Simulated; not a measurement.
# How long does PBE0 take for Au2H?

Au2H has 3 atoms, and is taken here with a charge of −1 and with spin multiplicity 3, which need not be its ground state. A run at the PBE0-D4/def2-TZVPD level (95 basis functions) finished in 1.6 s, on 4 threads of an Arm Neoverse V1. Every run below took under ten seconds.

Neighbour distances: Au–Au 2.60 Å, Au–H 1.57 Å. Single points, run with an electronic-structure code. Settings: def2-TZVPD (95 functions); unrestricted; no search from other starts; core potential. Hardware for each run: 4 threads of an Arm Neoverse V1.

| Method | Energy (hartree) | Wall time | Notes |
| --- | --- | --- | --- |
| PBE-D4 | −272.17101 | 1.4 s | started from an earlier run |
| r²SCAN-D4 | −272.20336 | 4.1 s | started from an earlier run |
| PBE0-D4 | −272.06841 | 1.6 s |  |

No ratio to PBE-D4 is drawn for r²SCAN-D4 or PBE0-D4, because of different settings or a start from an earlier run. The highest filled level lies above zero in at least one run, where the extra charge is then held only by the finite basis.

The PBE0-D4 run was launched with `dft run in.yaml --threads 4 --pin off --events-out ev --progress --plain --max-ram 3916MiB`.

Times are wall-clock times, each measured once on a host shared with other jobs, which makes it rough. The program was a development build of December 2026, and later builds may differ in speed. The results hold for the settings shown, and need not be converged.
